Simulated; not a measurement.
# Timings for C4H12O4Sn: PBE, B3LYP and more

C4H12O4Sn has 21 atoms, and is taken here with a charge of +1 and with spin multiplicity 2. A run at the B3LYP-D4/def2-TZVP level (370 basis functions) took 56 s, on 4 threads of an Arm Neoverse V1, building on an earlier run.

Neighbour distances: Sn–O 2.00 Å, C–O 1.42 Å, C–H 1.11 to 1.12 Å. Single points, run with an electronic-structure code. Settings: def2-TZVP (370 functions); unrestricted; no search from other starts; core potential. Each one ran with 4 threads of an Arm Neoverse V1.
- PBE-D4 (started from an earlier run): 14 s; energy −674.19762 hartree
- B3LYP-D4 (started from an earlier run): 56 s; energy −674.79868 hartree
- PBE0-D4: 3.0 min; energy −674.18211 hartree

No ratio to PBE-D4 is drawn for B3LYP-D4 or PBE0-D4, because of different settings or a start from an earlier run.

The B3LYP-D4 run was launched with `dft run in.yaml --threads 4 --pin off --events-out ev --progress --plain --max-ram 6963MiB`.

Times are wall-clock times, each measured once on a host shared with other jobs, which makes it rough. The program was a development build of December 2026, and later builds may differ in speed. The results hold for the settings shown, and need not be converged.
